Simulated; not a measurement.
# GaGeNH3 at 2 levels of theory: results, times and hardware

GaGeNH3 (SMILES [H].[NH2][Ge][Ga]) has 6 atoms, and is taken here as neutral and with spin multiplicity 2. A run at the r²SCAN-D4/def2-SVP level (93 basis functions) needed 2.8 s, on 1 thread of an Intel Xeon 6975P-C (Granite Rapids). Every run below took under ten seconds.

Neighbour distances: Ga–Ge 2.67 Å, Ge–N 1.86 Å, N–H 1.01 Å. No bond of normal length joins GaGeNH2 and H, which come within 2.15 Å. Single points, run with an electronic-structure code. Settings: unrestricted. Each run used 1 thread of an Intel Xeon 6975P-C (Granite Rapids).

| Method | Basis | Energy (hartree) | Wall time | Notes |
| --- | --- | --- | --- | --- |
| r²SCAN-D4 | def2-SVP (93 functions) | −4057.77655 | 2.8 s | no search from other starts |
| HF | STO-3G (44 functions) | −4008.12358 | 9.6 s |  |

No cost ratio is given, since the runs differ in settings. ⟨S²⟩ of the unrestricted determinant reaches 1.98, against 0.75 for a pure spin state.

The r²SCAN-D4/def2-SVP run was launched with `dft run input.yaml --threads 1 --pin off --max-ram 2610MiB --events-out events.jsonl --progress --plain --runs-dir runs`.

Times are wall-clock times, each measured once on a shared host, where other jobs can slow it. The program was a development build of December 2026, and later builds may differ in speed. Unless noted, its times include a search for a lower state from other starts. The results hold for the settings shown, and need not be converged.
